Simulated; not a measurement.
# Timings for Mg2Si8: PBE, CCSD(T) and more

Mg2Si8 has 10 atoms, and is taken here as neutral and with spin multiplicity 1. A run at the CCSD(T)/def2-SVP level (180 basis functions) needed 2.2 min, on 4 threads of an Arm Neoverse N1, building on an earlier run. Every run below took under five minutes.

Neighbour distances: Si–Si 2.31 to 2.72 Å, Mg–Si 2.66 to 3.10 Å. Single points, run with an electronic-structure code. Settings: no search from other starts; started from an earlier run. Hardware for each run: 4 threads of an Arm Neoverse N1.
- PBE-D4 (def2-SVP, 180 functions): 8.0 s; energy −2713.90943 hartree, HOMO–LUMO gap 1.04 eV
- r²SCAN-D4 (def2-TZVP, 360 functions; also forces): 47 s; energy −2715.94302 hartree, HOMO–LUMO gap 1.07 eV, dipole 3.64 D
- HF (def2-TZVP, 360 functions): 39 s; energy −2710.55947 hartree, HOMO–LUMO gap 5.10 eV
- PBE0-D4 (def2-SVP, 180 functions): 15 s; energy −2714.11657 hartree, HOMO–LUMO gap 2.06 eV
- RPA@PBE (def2-SVP, 180 functions; 42 frozen orbitals): 14 s; energy −2710.96162 hartree, correlation energy −1.42105 hartree
- CCSD(T) (def2-SVP, 180 functions; 42 frozen orbitals): 2.2 min; energy −2710.61469 hartree, correlation energy −1.00036 hartree

No ratio to PBE-D4/def2-SVP is drawn for the higher levels, because of different settings or a start from an earlier run.

The CCSD(T)/def2-SVP run was launched with `dft run in.yaml --threads 4 --pin off --events-out ev --progress --plain --max-ram 8704MiB`.

Each time is the wall time of a single run on a host shared with other jobs, which makes it rough. The times of the program are those of a development build of December 2026. The results hold for the settings shown, and need not be converged.
